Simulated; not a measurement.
Timings for Au3H5: PBE, RPA@PBE and more

Au3H5 has 8 atoms, and is taken here as neutral and with spin multiplicity 5, which need not be its ground state. A run at the RPA@PBE/def2-TZVP level (150 basis functions) took 5.5 s, on 4 threads of an Arm Neoverse V2, building on an earlier run. Every run below took under ten seconds.

Neighbour distances: Au–Au 2.69 to 2.92 Å, Au–H 1.61 to 1.85 Å. Single points, computed with an electronic-structure code. Settings: def2-TZVP (150 functions); unrestricted; no search from other starts; core potential; started from an earlier run. Each one ran with 4 threads of an Arm Neoverse V2.

Method        Energy (hartree)  Correlation energy (hartree)  Wall time  Notes
PBE-D4        −410.17764        –                             2.6 s
revPBE-D4     −410.33002        –                             2.6 s
r²SCAN-D4     −410.23976        –                             6.0 s
CAM-B3LYP-D4  −409.89069        –                             4.0 s
LC-ωPBE       −410.08810        –                             3.4 s
PBE0-D4       −410.02410        –                             4.0 s
RPA@PBE       −408.80178        −1.83617                      5.5 s      no frozen orbitals

No ratio to PBE-D4 is drawn for the higher levels, because of a start from an earlier run.

The RPA@PBE run was launched with:
    dft run in.yaml --threads 4 --pin off --events-out ev --progress --plain --max-ram 3916MiB

Each time is the wall time of a single run on a host shared with other jobs, which makes it rough. The program was a development build of December 2026, and later builds may differ in speed. Results belong to these settings; their convergence is not shown here.
